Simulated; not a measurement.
# Hf31InO63 at 3 levels of theory: results, times and hardware

The system is a supercell of composition Hf31InO63 with a charge of +1 per cell. A run at the HSE06 level (95 atoms, 1×1×1 shifted k mesh) needed 79 s, on one NVIDIA GB300 GPU and 8 threads of an Arm Neoverse V2. Every run below took under five minutes.

Cell: 95 atoms, edges of 10.192, 10.353 and 10.541 Å, angles of 90°, 99.6° and 90°, 11.54 Å³ per atom. Single points with forces, populations and analysis of states, computed with an electronic-structure code. Settings: a 1×1×1 shifted k mesh; no spin polarisation; symmetry off.
- PBE (plane waves to 420 eV with PAW): 12 s on one NVIDIA H100 GPU and 4 threads of an AMD EPYC 7R13 (Zen 3); gap 3.68 eV, largest force 0.212 eV/Å
- r²SCAN (plane waves to 500 eV with PAW): 8.3 s on one NVIDIA GB300 GPU and 8 threads of an Arm Neoverse V2; gap 4.05 eV, largest force 0.105 eV/Å
- HSE06 (plane waves to 420 eV with PAW): 79 s on one NVIDIA GB300 GPU and 8 threads of an Arm Neoverse V2; gap 5.13 eV, largest force 0.200 eV/Å

No ratio to PBE is drawn for r²SCAN or HSE06, since the runs differ in hardware or settings. The gap is 1.45 eV wider with HSE06 than with PBE.

The HSE06 run was launched with `dft run in.yaml --threads 8 --pin off --max-ram 118750MiB --runs-dir r --events-out ev --progress --plain --backend cuda --devices 0,`.

Times are wall-clock times, each measured once on a shared host, where other jobs can slow it. Other jobs may have used the GPU too. The program was a development build of December 2026, and later builds may differ in speed. Gaps lie between the cell's highest filled and lowest empty level on the k mesh. The results hold for the settings shown, and need not be converged.
